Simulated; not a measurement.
# What HF and r²SCAN cost for GaGeSiH4

GaGeSiH4 (SMILES [SiH+]1[GaH2-][GeH]1) has 7 atoms, and is taken here as neutral and with spin multiplicity 2. A run at the r²SCAN-D4/def2-SVP level (102 basis functions) needed 3.3 s, on 2 threads of an Arm Neoverse V2. Every run below took under ten seconds.

Neighbour distances include: Ga–Ge 2.54 Å, Ge–Si 2.43 Å, Ga–Si 2.66 Å, Ge–H 1.63 Å. Single points, run with an electronic-structure code. Settings: unrestricted. Each one ran with 2 threads of an Arm Neoverse V2.
- r²SCAN-D4 (def2-SVP, 102 functions; no search from other starts): 3.3 s; energy −4293.01956 hartree
- HF (STO-3G, 49 functions): 8.1 s; energy −4240.54649 hartree

No ratio is drawn from the two times, since the runs differ in settings. ⟨S²⟩ of the unrestricted determinant reaches 1.78, against 0.75 for a pure spin state.

The r²SCAN-D4/def2-SVP run was launched with `dft run input.yaml --threads 2 --pin off --max-ram 4350MiB --events-out events.jsonl --progress --plain --runs-dir runs`.

Each time is the wall time of a single run on a shared host, where other jobs can slow it. The times of the program are those of a development build of December 2026. Unless noted, its times include a search for a lower state from other starts. Results belong to these settings; their convergence is not shown here.
